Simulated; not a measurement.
What PBE and CCSD(T) cost for C4H12Al2O3

C4H12Al2O3 has 21 atoms, and is taken here as neutral and with spin multiplicity 1. A run at the CCSD(T)/def2-TZVPP level finished in 23 s, on one NVIDIA H100 GPU and 4 threads of an AMD EPYC 7R13 (Zen 3). Every run below took under a minute.

Neighbour distances include: Al–O 1.69 to 1.71 Å, Al–C 1.96 to 1.97 Å, C–C 1.53 Å, O–H 0.96 Å. Single points, computed with an electronic-structure code. Settings: def2-TZVPP. Each one ran with one NVIDIA H100 GPU and 4 threads of an AMD EPYC 7R13 (Zen 3).

Method     Energy (hartree)  Dipole (D)  Wall time  Notes
PBE-D4     −869.88350        1.21        2.1 s      also forces
r²SCAN-D4  −870.35877        1.23        2.3 s      also forces
B3LYP-D4   −870.69841        1.26        2.0 s      also forces
PBE0-D4    −869.95624        1.27        2.4 s      also forces
ωB97M-V    −870.42860        1.26        3.6 s      also forces
B2PLYP     −870.09061        –           2.8 s
MP2        −868.89564        –           1.9 s
CCSD(T)    −869.01471        –           23 s

No ratio to PBE-D4 is drawn for the higher levels, because of different settings or a GPU on a shared host.

Each time is the wall time of a single run on a shared host, where other jobs can slow it. Other jobs may have used the GPU too. The program was a development build of December 2026, and later builds may differ in speed. Unless noted, its times include a search for a lower state from other starts. Results belong to these settings; their convergence is not shown here.
